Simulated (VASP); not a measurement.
# BaNi2As2O8: results and run times by method

The system is a crystal of composition BaNi2As2O8. A run at the r²SCAN+U level (13 atoms, 5×5×5 k mesh) needed 22 min in VASP, with 4 MPI ranks on an Intel Xeon Platinum 8488C (Sapphire Rapids).

Cell: 13 atoms, space group R-3, edges of 8.372 Å, angles of 34.4°, 12.82 Å³ per atom. Single points with forces, stress, populations and fields on a grid, run with VASP 6.6.1. Settings: spin-polarised.

| Method | Basis | k mesh | Gap (eV) | Pressure (GPa) | Largest force (eV/Å) | Net moment (μB) | Wall time | Hardware | Notes |
| --- | --- | --- | --- | --- | --- | --- | --- | --- | --- |
| PBE+U | PAW (As, Ba_sv, Ni, O), 600 eV | 4×4×4 | 2.80 | 3.4 | 1.752 | 4.00 | 21 min | 1 MPI rank, AMD EPYC 9R14 (Zen 4) | U = 6.2 eV on Ni |
| r²SCAN+U | PAW (As, Ba_sv, Ni, O), 660 eV | 5×5×5 | 3.23 | −2.0 | 2.111 | 4.00 | 22 min | 4 MPI ranks, Intel Xeon Platinum 8488C (Sapphire Rapids) | U = 2.5 eV on Ni |

No cost ratio is given, since the runs differ in hardware and settings. The forces show that the atoms are well away from equilibrium. The time of r²SCAN+U includes a first step with PBE, which took 7.8 min. A busy host probably lengthened the run of r²SCAN+U.

Each step of the r²SCAN+U run was launched with `mpirun -np 4 vasp_std > vasp.out`.

Times are wall-clock times, each measured once on a host shared with other jobs, which makes it rough. Gaps are read on the k mesh, which can miss the band edges. The results hold for the settings shown, and need not be converged.
